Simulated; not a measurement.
# The cost of calculations on IrGa

The system is a crystal of composition IrGa. A relaxation of cell and atoms at the r²SCAN level (2 atoms, 6×6×6 k mesh) took 8.3 s, on 1 thread of an Arm Neoverse V2.

Starting cell: 2 atoms, space group Fm-3m, edges of 3.382 Å, angles of 60°, 13.67 Å³ per atom. Relaxations of cell and atoms, run with an electronic-structure code. Settings: a 6×6×6 k mesh; no spin polarisation.
- PBE (plane waves to 420 eV with PAW): 4.2 s on 1 thread of an Arm Neoverse V1; relaxed volume 16.35 Å³/atom, no gap
- r²SCAN (plane waves to 500 eV with PAW): 8.3 s on 1 thread of an Arm Neoverse V2; relaxed volume 15.86 Å³/atom, no gap

No ratio is drawn from the two times, since the runs differ in hardware and settings.

The r²SCAN run was launched with `dft run input.yaml --threads 1 --pin off --max-ram 3072MiB --backend cpu --events-out ev --progress --plain --runs-dir out`.

Times are wall-clock times, each measured once on a shared host, where other jobs can slow it. The times of the program are those of a development build of December 2026. The results hold for the settings shown, and need not be converged.
